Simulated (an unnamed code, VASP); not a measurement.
# The cost of calculations on Cs2HfF6

The system is a crystal of composition Cs2HfF6. A run at the HSE06 level (9 atoms, 6×6×2 k mesh) needed 30 min in VASP, with 4 MPI ranks on an Intel Xeon 6975P-C (Granite Rapids).

Starting cell: 9 atoms, space group P-3m1, edges of 6.390, 6.390 and 5.000 Å, angles of 90°, 90° and 120°, 19.65 Å³ per atom. Relaxations of cell and atoms, computed with the unnamed code. Settings: no spin polarisation.

| Method | Basis | k mesh | Relaxed volume (Å³/atom) | Gap (eV) |
| --- | --- | --- | --- | --- |
| PBEsol | PAW, 420 eV | 6×6×4 | 19.35 | 7.37 |
| r²SCAN | PAW (an earlier set), 500 eV | 6×6×6 | 19.54 | 8.27 |

Another cell: 9 atoms, space group P-3m1, edges of 6.384, 6.384 and 4.981 Å, angles of 90°, 90° and 120°, 19.54 Å³ per atom. Single points with forces, stress and fields on a grid, computed with VASP 6.6.1. Settings: plane waves to 520 eV with PAW (Cs_sv, F, Hf_pv); no spin polarisation.

| Method | k mesh | Gap (eV) | Pressure (GPa) | Largest force (eV/Å) | Wall time | Hardware | Notes |
| --- | --- | --- | --- | --- | --- | --- | --- |
| r²SCAN | 6×6×6 | 8.24 | −1.0 | 0.227 | 16 min | 1 MPI rank, AMD EPYC (Zen 5) |  |
| HSE06 | 6×6×2 | 9.56 | −0.3 | 0.315 | 30 min | 4 MPI ranks, Intel Xeon 6975P-C (Granite Rapids) | PRECFOCK = Fast |

No ratio is drawn from the two times, since the runs differ in hardware and settings. The times of r²SCAN and HSE06 include a first step with PBE, which took 3.1 min and 23 s.

Each step of the HSE06 run was launched with `mpirun -np 4 vasp_std > vasp.out`.

Times are wall-clock times, each measured once on a host shared with other jobs, which makes it rough. Gaps are read on the k mesh, which can miss the band edges. The results hold for the settings shown, and need not be converged.
